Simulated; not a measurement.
# C3H5N: results and run times by method

C3H5N (SMILES CC1=NC1) has 9 atoms, and is taken here as neutral and with spin multiplicity 3, which need not be its ground state. A run at the revPBE0/def2-SVP level (81 basis functions) needed 13 s, on 2 threads of an Arm Neoverse V1.

Neighbour distances: C–N 1.25 to 1.53 Å, C–C 1.44 to 1.47 Å, C–H 1.09 Å. Single point, computed with an electronic-structure code. Settings: def2-SVP (81 functions); unrestricted. revPBE0 took 13 s on 2 threads of an Arm Neoverse V1. Result: energy −171.63340 hartree.

Another geometry was used too. Neighbour distances: C–N 1.25 to 1.50 Å, C–C 1.45 to 1.46 Å, C–H 1.08 to 1.09 Å. Single point, run with an electronic-structure code. Settings: def2-SVP (81 functions); unrestricted; no search from other starts. r²SCAN-D4 took 1.5 s on 4 threads of an Arm Neoverse V1. Result: energy −171.60370 hartree.

The revPBE0 run was launched with `dft run in.yaml --threads 2 --pin off --events-out ev --progress --plain --max-ram 4352MiB`.

Times are wall-clock times, each measured once on a shared host, where other jobs can slow it. The program was a development build of December 2026, and later builds may differ in speed. Unless noted, its times include a search for a lower state from other starts. Results belong to these settings; their convergence is not shown here.
